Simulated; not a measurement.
# How long does CCSD(T) take for C3H4Cl2F2?

C3H4Cl2F2 (SMILES FC(Cl)C(F)CCl) has 11 atoms, and is taken here as neutral and with spin multiplicity 1. A run at the CCSD(T)/def2-SVP level (126 basis functions) took 32 s, on 2 threads of an Arm Neoverse V1. Every run below took under a minute.

Neighbour distances: C–Cl 1.79 to 1.80 Å, C–F 1.36 to 1.38 Å, C–C 1.52 to 1.53 Å, C–H 1.10 Å. Single points, run with an electronic-structure code. Hardware for each run: 2 threads of an Arm Neoverse V1.

| Method | Basis | Energy (hartree) | Correlation energy (hartree) | Wall time | Notes |
| --- | --- | --- | --- | --- | --- |
| MP2 | def2-TZVPP (295 functions) | −1235.33263 | −1.37621 | 11 s | 15 frozen orbitals |
| CCSD(T) | def2-SVP (126 functions) | −1234.38590 | −1.12982 | 32 s | 15 frozen orbitals |

No ratio is drawn from the two times, since the runs differ in settings.

Another geometry was used too. Neighbour distances: C–Cl 1.78 Å, C–F 1.36 to 1.38 Å, C–C 1.53 Å, C–H 1.09 to 1.10 Å. Single point, computed with an electronic-structure code. Settings: def2-SVP (126 functions); no search from other starts. r²SCAN-D4 took 3.0 s on 2 threads of an Arm Neoverse V1. Result: energy −1236.05898 hartree.

The CCSD(T)/def2-SVP run was launched with `dft run input.yaml --threads 2 --pin off --max-ram 4350MiB --events-out events.jsonl --progress --plain --runs-dir runs`.

Each time is the wall time of a single run on a shared host, where other jobs can slow it. The program was a development build of December 2026, and later builds may differ in speed. Unless noted, its times include a search for a lower state from other starts. Results belong to these settings; their convergence is not shown here.
